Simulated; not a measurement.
Timings for C6H14N2: PBE, B2PLYP and more

C6H14N2 has 22 atoms, and is taken here with a charge of +1 and with spin multiplicity 2. A run at the B2PLYP/def2-TZVP level (332 basis functions) took 33 s, on 4 threads of an Arm Neoverse V1, building on an earlier run. Every run below took under a minute.

Neighbour distances: C–N 1.46 Å, C–C 1.52 to 1.54 Å, N–H 1.02 Å, C–H 1.10 to 1.11 Å. Single points, run with an electronic-structure code. Settings: def2-TZVP (332 functions); unrestricted; no search from other starts. Each one ran with 4 threads of an Arm Neoverse V1.

Method   Energy (hartree)  Wall time  Notes
PBE-D4   −345.97230        12 s       started from an earlier run
PBE0-D4  −346.00605        25 s
B2PLYP   −346.06705        33 s       8 frozen orbitals; started from an earlier run

No ratio to PBE-D4 is drawn for PBE0-D4 or B2PLYP, because of different settings or a start from an earlier run.

The B2PLYP run was launched with:
    dft run in.yaml --threads 4 --pin off --events-out ev --progress --plain --max-ram 4787MiB

Each time is the wall time of a single run on a shared host, where other jobs can slow it. The program was a development build of December 2026, and later builds may differ in speed. The results hold for the settings shown, and need not be converged.
